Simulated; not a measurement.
The cost of calculations on H4TeO2

H4TeO2 (SMILES OO.[TeH2]) has 7 atoms, and is taken here as neutral and with spin multiplicity 1. A run at the CCSD(T)/def2-TZVPPD level (207 basis functions) took 95 s, on 4 threads of an Arm Neoverse V1. Every run below took under five minutes.

Neighbour distances: O–O 1.42 Å, Te–H 1.65 to 1.66 Å, O–H 0.96 to 0.97 Å. No bond of normal length joins H2Te and H2O2, which come within 2.74 Å. Single points, computed with an electronic-structure code. Settings: core potential. Each run used 4 threads of an Arm Neoverse V1.

Method     Basis                        Energy (hartree)  Correlation energy (hartree)  HOMO–LUMO gap (eV)  Wall time  Notes
BLYP-D4    def2-TZVPPD (207 functions)  −420.77301        –                             –                   1.6 s
PBE-D4     def2-TZVPPD (207 functions)  −420.67821        –                             –                   1.8 s
B97M-V     def2-TZVPPD (207 functions)  −420.77912        –                             –                   5.5 s
r²SCAN-D4  def2-TZVPPD (207 functions)  −420.86592        –                             –                   2.6 s
B3LYP-D4   def2-TZVPPD (207 functions)  −420.93897        –                             –                   1.9 s
PBE0-D4    def2-TZVPPD (207 functions)  −420.68769        –                             6.07                1.6 s
ωB97M-V    def2-TZVPPD (207 functions)  −420.75306        –                             –                   6.0 s
B2PLYP     def2-TZVPPD (207 functions)  −420.56074        –                             –                   3.7 s      6 frozen orbitals
MP2        def2-QZVPPD (355 functions)  −420.18773        −1.17920                      –                   11 s       6 frozen orbitals
CCSD(T)    def2-TZVPPD (207 functions)  −420.00874        −1.00814                      –                   95 s       6 frozen orbitals

With matching settings and hardware, ωB97M-V/def2-TZVPPD took about 3.3 times as long as PBE-D4/def2-TZVPPD, B2PLYP/def2-TZVPPD about 2.0 times and CCSD(T)/def2-TZVPPD about 52 times. No ratio to PBE-D4/def2-TZVPPD is drawn for MP2/def2-QZVPPD, since the runs differ in settings.

The CCSD(T)/def2-TZVPPD run was launched with:
    dft run in.yaml --threads 4 --pin off --events-out ev --progress --plain --max-ram 9574MiB

Each time is the wall time of a single run on a host shared with other jobs, which makes it rough. The program was a development build of December 2026, and later builds may differ in speed. Unless noted, its times include a search for a lower state from other starts. Results belong to these settings; their convergence is not shown here.
